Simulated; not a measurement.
Timings for C3H7Cu: PBE, PBE0 and more

C3H7Cu has 11 atoms, and is taken here with a charge of −1 and with spin multiplicity 2. A run at the PBE0-D4/def2-TZVPD level (222 basis functions) took 9.5 s, on 4 threads of an Arm Neoverse V1, building on an earlier run. Every run below took under a minute.

Neighbour distances: Cu–C 1.92 to 2.09 Å, C–C 1.38 Å, C–H 1.10 to 1.11 Å. Single points, computed with an electronic-structure code. Settings: def2-TZVPD (222 functions); unrestricted; no search from other starts; started from an earlier run. Each run used 4 threads of an Arm Neoverse V1.

Method     Energy (hartree)  Wall time
PBE-D4     −1758.67340       6.5 s
r²SCAN-D4  −1758.98863       14 s
PBE0-D4    −1758.67646       9.5 s

No ratio to PBE-D4 is drawn for r²SCAN-D4 or PBE0-D4, because of a start from an earlier run. The highest filled level lies above zero in at least one run, where the extra charge is then held only by the finite basis.

The PBE0-D4 run was launched with:
    dft run in.yaml --threads 4 --pin off --events-out ev --progress --plain --max-ram 3916MiB

Times are wall-clock times, each measured once on a shared host, where other jobs can slow it. The program was a development build of December 2026, and later builds may differ in speed. The results hold for the settings shown, and need not be converged.
